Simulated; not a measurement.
# SiN2H4Te: results and run times by method

SiN2H4Te (SMILES N[SiH]1N[Te]1) has 8 atoms, and is taken here as neutral and with spin multiplicity 1. A run at the CCSD(T)/def2-SVP level (92 basis functions) took 36 s, on 1 thread of an AMD EPYC (Zen 3).

Neighbour distances include: Si–Te 2.50 Å, N–Te 2.25 Å, Si–N 1.71 to 1.72 Å, Si–H 1.48 Å. Single points, computed with an electronic-structure code. Settings: core potential. Each run used 1 thread of an AMD EPYC (Zen 3).

| Method | Basis | Energy (hartree) | Correlation energy (hartree) | Wall time | Notes |
| --- | --- | --- | --- | --- | --- |
| MP2 | def2-TZVPP (210 functions) | −668.25693 | −1.00755 | 31 s | 11 frozen orbitals |
| CCSD(T) | def2-SVP (92 functions) | −667.59453 | −0.60597 | 36 s | 11 frozen orbitals |

No ratio is drawn from the two times, since the runs differ in settings.

Another geometry was used too. Neighbour distances include: Si–Te 2.50 Å, N–Te 2.19 Å, Si–N 1.70 to 1.71 Å, Si–H 1.44 Å. Single point, computed with an electronic-structure code. Settings: def2-SVP (92 functions); no search from other starts; core potential. r²SCAN-D4 took 6.3 s on 1 thread of an AMD EPYC (Zen 3). Result: energy −669.28374 hartree.

The CCSD(T)/def2-SVP run was launched with `dft run input.yaml --threads 1 --pin off --max-ram 2610MiB --events-out events.jsonl --progress --plain --runs-dir runs`.

Each time is the wall time of a single run on a shared host, where other jobs can slow it. The program was a development build of December 2026, and later builds may differ in speed. Unless noted, its times include a search for a lower state from other starts. The results hold for the settings shown, and need not be converged.
